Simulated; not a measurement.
# How long does r²SCAN take for C4H12OSi?

C4H12OSi (SMILES CCO[SiH2]CC) has 18 atoms, and is taken here as neutral and with spin multiplicity 1. A run at the r²SCAN-D4/def2-SVP level (148 basis functions) finished in 1.8 s, on 4 threads of an Arm Neoverse V1. Every run below took under ten seconds.

Neighbour distances include: Si–O 1.62 Å, Si–C 1.91 Å, C–O 1.40 Å, C–C 1.52 to 1.53 Å. Single points, run with an electronic-structure code. Hardware for each run: 4 threads of an Arm Neoverse V1.

| Method | Basis | Energy (hartree) | Wall time | Notes |
| --- | --- | --- | --- | --- |
| r²SCAN-D4 | def2-SVP (148 functions) | −523.96181 | 1.8 s | no search from other starts |
| HF | STO-3G (46 functions) | −516.09754 | 0.20 s |  |

No ratio is drawn from the two times, since the runs differ in settings.

The r²SCAN-D4/def2-SVP run was launched with `dft run input.yaml --threads 4 --pin off --max-ram 7830MiB --events-out events.jsonl --progress --plain --runs-dir runs`.

Times are wall-clock times, each measured once on a shared host, where other jobs can slow it. The program was a development build of December 2026, and later builds may differ in speed. Unless noted, its times include a search for a lower state from other starts. The results hold for the settings shown, and need not be converged.
